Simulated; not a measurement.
# Timings for Ce2Pt6BSi: PBE and r²SCAN

The system is a crystal of composition Ce2Pt6BSi. A run at the r²SCAN level (10 atoms, 4×4×4 k mesh) needed 2.0 min, on 4 threads of an Intel Xeon Platinum 8259CL (Cascade Lake). Every run below took under five minutes.

Cell: 10 atoms, space group Amm2, edges of 4.069, 6.631 and 6.631 Å, angles of 104.3°, 90° and 90°, 17.33 Å³ per atom. Single points with forces, stress and populations, computed with an electronic-structure code. Settings: a 4×4×4 k mesh; spin-polarised. Hardware for each run: 4 threads of an Intel Xeon Platinum 8259CL (Cascade Lake).
- PBE (plane waves to 420 eV with PAW): 50 s; no gap, pressure 4.9 GPa, net moment 1.57 μB
- r²SCAN (plane waves to 500 eV with PAW): 2.0 min; no gap, pressure 3.8 GPa, net moment 2.20 μB

No cost ratio is given, since the runs differ in settings.

The r²SCAN run was launched with `dft run input.yaml --threads 4 --pin off --max-ram 10240MiB --backend cpu --events-out ev --progress --plain --runs-dir out`.

Each time is the wall time of a single run on a shared host, where other jobs can slow it. The program was a development build of December 2026, and later builds may differ in speed. Some runs may not have reached the lowest state. The results hold for the settings shown, and need not be converged.
